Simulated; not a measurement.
# Timings for C12H14: PBE and PBE0

C12H14 (SMILES C=CC=CC=CC=CC=CC=C) has 26 atoms, and is taken here as neutral and with spin multiplicity 3, which need not be its ground state. A run at the PBE0-D4/def2-TZVP level (456 basis functions) finished in 66 s, on 4 threads of an Arm Neoverse V2. Every run below took under five minutes.

Neighbour distances: C–C 1.35 to 1.44 Å, C–H 1.09 to 1.10 Å. Single points, computed with an electronic-structure code. Settings: def2-TZVP (456 functions); unrestricted; no search from other starts. Each run used 4 threads of an Arm Neoverse V2.

| Method | Energy (hartree) | Wall time | Notes |
| --- | --- | --- | --- |
| PBE-D4 | −465.12726 | 17 s | started from an earlier run |
| PBE0-D4 | −465.16632 | 66 s |  |

No ratio is drawn from the two times, since the runs differ in settings.

The PBE0-D4 run was launched with `dft run in.yaml --threads 4 --pin off --events-out ev --progress --plain --max-ram 6963MiB`.

Times are wall-clock times, each measured once on a shared host, where other jobs can slow it. The times of the program are those of a development build of December 2026. Results belong to these settings; their convergence is not shown here.
